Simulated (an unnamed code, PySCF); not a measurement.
The cost of calculations on BGeH3O2

BGeH3O2 (SMILES [OH][GeH]1[BH][O]1) has 7 atoms, and is taken here as neutral and with spin multiplicity 1. A run at the CCSD(T)/def2-TZVPP level (183 basis functions) needed 76 s in the unnamed code, on 2 threads of an Arm Neoverse V2.

Neighbour distances include: Ge–O 1.77 to 2.06 Å, B–Ge 2.05 Å, B–O 1.28 Å, Ge–H 1.55 Å. Single points, run with the unnamed code. Hardware for each run: 2 threads of an Arm Neoverse V2.

Method        Basis                       Energy (hartree)  Correlation energy (hartree)  HOMO–LUMO gap (eV)  Dipole (D)  Wall time  Notes
LDA           def2-TZVPP (183 functions)  −2249.70066       –                             3.96                –           1.1 s
BLYP-D4       def2-TZVPP (183 functions)  −2254.25906       –                             3.98                –           2.1 s
B97M-V        def2-TZVPP (183 functions)  −2253.79597       –                             4.37                –           10 s
r²SCAN-D4     def2-TZVPP (183 functions)  −2254.12331       –                             4.36                1.33        4.5 s      also forces
CAM-B3LYP-D4  def2-TZVPP (183 functions)  −2254.27788       –                             8.15                –           3.0 s
HSE06-D4      def2-TZVPP (183 functions)  −2253.75375       –                             5.10                –           2.8 s
PBE0-D4       def2-TZVPP (183 functions)  −2253.76162       –                             5.87                –           2.5 s
PBE-QIDH      def2-TZVPP (183 functions)  −2253.40338       –                             –                   –           5.0 s      12 frozen orbitals
MP2           def2-QZVPP (350 functions)  −2252.81490       −1.13780                      –                   –           18 s       12 frozen orbitals
RPA@PBE       def2-TZVPP (183 functions)  −2252.84317       −1.28335                      –                   –           4.8 s      12 frozen orbitals
CCSD(T)       def2-TZVPP (183 functions)  −2252.49785       −0.87137                      –                   –           76 s       12 frozen orbitals

On like hardware and at like settings, PBE-QIDH/def2-TZVPP took about 4.8 times as long as LDA/def2-TZVPP, RPA@PBE/def2-TZVPP about 4.5 times and CCSD(T)/def2-TZVPP about 72 times. No ratio to LDA/def2-TZVPP is drawn for r²SCAN-D4/def2-TZVPP or MP2/def2-QZVPP, since the runs differ in settings.

Neighbour distances include: Ge–O 1.77 to 2.06 Å, B–Ge 2.05 Å, B–O 1.28 Å, Ge–H 1.55 Å. Single points, run with PySCF 2.14.0.

Method   Basis                        Energy (hartree)  Correlation energy (hartree)  HOMO–LUMO gap (eV)  Dipole (D)  Hardware                                                Notes
SVWN5    aug-cc-pVDZ (132 functions)  −2249.62449       –                             3.92                1.38        1 thread, Intel Xeon at 2.5 GHz (Skylake/Cascade Lake)  also forces
TPSS     def2-SVPD (128 functions)    −2253.76465       –                             4.16                1.41        1 thread, Intel Xeon at 2.5 GHz (Skylake/Cascade Lake)  also forces
HF       def2-SVP (89 functions)      −2251.13896       –                             11.60               2.04        1 thread, Intel Xeon at 2.5 GHz (Skylake/Cascade Lake)  also forces
PBE0     def2-SVP (89 functions)      −2253.27925       –                             5.92                1.51        1 thread, Intel Xeon at 2.5 GHz (Skylake/Cascade Lake)  also forces
MP2      x2c-SVPall (89 functions)    −2273.57131       −0.69178                      –                   –           1 thread, Arm Neoverse V1                               12 frozen orbitals; sfX2C
CCSD(T)  def2-SVP (89 functions)      −2251.85994       −0.72098                      –                   –           1 thread, Intel Xeon at 2.5 GHz (Skylake/Cascade Lake)  12 frozen orbitals

The CCSD(T)/def2-TZVPP run was launched with:
    dft run in.yaml --threads 2 --pin off --events-out ev --progress --plain --max-ram 4352MiB

Times are wall-clock times, each measured once on a shared host, where other jobs can slow it. The times of the unnamed code are those of a development build of December 2026. Unless noted, its times include a search for a lower state from other starts. The results hold for the settings shown, and need not be converged.
